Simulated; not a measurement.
# What HF and r²SCAN cost for ZnGaSiHF

ZnGaSiHF (SMILES [F][Ga]([SiH])[Zn]) has 5 atoms, and is taken here as neutral and with spin multiplicity 2. A run at the r²SCAN-D4/def2-SVP level (100 basis functions) finished in 8.4 s, on 2 threads of an Arm Neoverse V2. Every run below took under a minute.

Neighbour distances: Zn–Ga 2.71 Å, Ga–Si 2.55 Å, Ga–F 1.92 Å, Si–H 1.54 Å. Single points, computed with an electronic-structure code. Settings: unrestricted. Each run used 2 threads of an Arm Neoverse V2.
- r²SCAN-D4 (def2-SVP, 100 functions; no search from other starts): 8.4 s; energy −4093.37443 hartree
- HF (STO-3G, 51 functions): 39 s; energy −4042.59994 hartree

No ratio is drawn from the two times, since the runs differ in settings. ⟨S²⟩ of the unrestricted determinant reaches 2.92, against 0.75 for a pure spin state.

The r²SCAN-D4/def2-SVP run was launched with `dft run input.yaml --threads 2 --pin off --max-ram 4350MiB --events-out events.jsonl --progress --plain --runs-dir runs`.

Each time is the wall time of a single run on a host shared with other jobs, which makes it rough. The times of the program are those of a development build of December 2026. Unless noted, its times include a search for a lower state from other starts. The results hold for the settings shown, and need not be converged.
